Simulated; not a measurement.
# How long does r²SCAN take for ScPt3?

The system is a crystal of composition ScPt3. A relaxation of cell and atoms at the r²SCAN level (4 atoms, 12×12×12 k mesh) took 2.0 min, on 1 thread of an Arm Neoverse V2. Every run below took under five minutes.

Starting cell: 4 atoms, space group Fm-3m, edges of 4.539 Å, angles of 60°, 16.53 Å³ per atom. Relaxations of cell and atoms, run with an electronic-structure code. Settings: a 12×12×12 k mesh; no spin polarisation.
- PBE (plane waves to 420 eV with PAW): 56 s on 1 thread of an Arm Neoverse V1; relaxed volume 16.71 Å³/atom, no gap
- r²SCAN (plane waves to 500 eV with PAW; also fields on a grid): 2.0 min on 1 thread of an Arm Neoverse V2; relaxed volume 16.36 Å³/atom, no gap

No cost ratio is given, since the runs differ in hardware and settings.

The r²SCAN run was launched with `dft run input.yaml --threads 1 --pin off --max-ram 3072MiB --backend cpu --events-out ev --progress --plain --runs-dir out`.

Times are wall-clock times, each measured once on a host shared with other jobs, which makes it rough. The program was a development build of December 2026, and later builds may differ in speed. The results hold for the settings shown, and need not be converged.
